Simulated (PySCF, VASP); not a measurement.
# GeH3F: results and run times by method

The system is GeH3F in a periodic box. A run at the G₀W₀@PBE0 level (5 atoms, 1×1×1 k mesh) took 14 s in PySCF, on 2 threads of an Intel Xeon at 2.7 GHz, building on an earlier run.

Cell: 5 atoms, edges of 12.000 Å, angles of 90°. Single points, run with PySCF 2.14.0. Settings: Gaussian basis def2-svp (all-electron); a 1×1×1 k mesh; no spin polarisation; integrals read from an earlier run. Hardware for each run: 2 threads of an Intel Xeon at 2.7 GHz.
- RPA@PBE (10 frozen bands; time includes a second solve with a finite-size correction): 28 s; correlation energy −3.458 eV/atom
- G₀W₀@PBE0 (10 frozen bands): 14 s; gap 14.61 eV

No cost ratio is given, because of a start from an earlier run. The 14.61 eV of G₀W₀@PBE0 is a quasiparticle gap; its starting point has 9.69 eV.

The starting cell is the same as above. Relaxation of the atoms, computed with VASP 6.6.1. Settings: plane waves to 640 eV with PAW (F, Ge_d, H); a 1×1×1 k mesh; no spin polarisation. PBE result: gap 6.74 eV.

The G₀W₀@PBE0 run was launched with `OMP_NUM_THREADS=2 python -u run.py > log`.

Times are wall-clock times, each measured once on a host shared with other jobs, which makes it rough. Gaps lie between the cell's highest filled and lowest empty level on the k mesh. The results hold for the settings shown, and need not be converged.
